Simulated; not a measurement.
# What PBE and CCSDT(Q) cost for GaBNH

GaBNH has 4 atoms, and is taken here as neutral and with spin multiplicity 1. A run at the CCSDT(Q)/cc-pVDZ level (60 basis functions) finished in 89 s, on 1 thread of an AMD EPYC 7B13 (Zen 3). Every run below took under five minutes.

Neighbour distances: Ga–N 1.83 Å, B–N 1.26 Å, Ga–H 1.60 Å. Single points, run with an electronic-structure code. Settings: cc-pVDZ (60 functions); unrestricted. Hardware for each run: 1 thread of an AMD EPYC 7B13 (Zen 3).

| Method | Energy (hartree) | Correlation energy (hartree) | Wall time | Notes |
| --- | --- | --- | --- | --- |
| PBE | −2004.52831 | – | 5.5 s |  |
| B97M-V | −2004.55296 | – | 19 s |  |
| r²SCAN | −2004.86967 | – | 12 s |  |
| HF | −2002.86797 | – | 4.4 s |  |
| B3LYP | −2004.97848 | – | 8.0 s |  |
| PBE0 | −2004.57026 | – | 6.0 s |  |
| ωB97M-V | −2004.79052 | – | 20 s |  |
| B2PLYP | −2004.42968 | – | 8.0 s | 16 frozen orbitals |
| RPA@PBE | −2003.27265 | −0.46321 | 7.0 s | 16 frozen orbitals |
| CCSD(T) | −2003.15724 | −0.28927 | 24 s | 16 frozen orbitals |
| CCSDT(Q) | −2003.15987 | −0.29189 | 89 s | 16 frozen orbitals |

No ratio to PBE is drawn for the higher levels, because of searches for a lower state. ⟨S²⟩ of the unrestricted determinant reaches 1.07, against 0.00 for a pure spin state. CCSDT(Q) lies 2.63 millihartree below CCSD(T).

The CCSDT(Q) run was launched with `dft run in.yaml --threads 1 --pin off --events-out ev --progress --plain --max-ram 2393MiB`.

Times are wall-clock times, each measured once on a shared host, where other jobs can slow it. The times of the program are those of a development build of December 2026. Unless noted, its times include a search for a lower state from other starts. Results belong to these settings; their convergence is not shown here.
